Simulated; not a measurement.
# The cost of calculations on VSn11O24

The system is a supercell of composition VSn11O24. A run at the r²SCAN level (36 atoms, 3×3×2 k mesh) finished in 3.7 min, on 4 threads of an Arm Neoverse V1. Every run below took under five minutes.

Starting cell: 36 atoms, edges of 6.701, 6.701 and 9.559 Å, angles of 90°, 11.92 Å³ per atom. Relaxation of the atoms, computed with an electronic-structure code. Further output: populations and field gradients. Settings: plane waves to 420 eV with PAW; a 3×3×2 k mesh; spin-polarised. PBE took 4.8 min on 4 threads of an Arm Neoverse V1. Result: gap 0.15 eV, net moment 1.00 μB.

Cell: 36 atoms, edges of 6.701, 6.701 and 9.559 Å, angles of 90°, 11.92 Å³ per atom. Its atoms' positions may differ from those above. Single point with forces, stress, populations, fields on a grid and field gradients, computed with an electronic-structure code. Settings: plane waves to 500 eV with PAW; a 3×3×2 k mesh; spin-polarised. r²SCAN took 3.7 min on 4 threads of an Arm Neoverse V1. Result: gap 1.09 eV, pressure −0.4 GPa, largest force 0.247 eV/Å, net moment 1.00 μB.

The r²SCAN run was launched with `dft run input.yaml --threads 4 --pin off --max-ram 10240MiB --backend cpu --events-out ev --progress --plain --runs-dir out`.

Times are wall-clock times, each measured once on a host shared with other jobs, which makes it rough. The times of the program are those of a development build of December 2026. With spin, its times can include a search for a lower state. Gaps lie between the cell's highest filled and lowest empty level on the k mesh. Results belong to these settings; their convergence is not shown here.
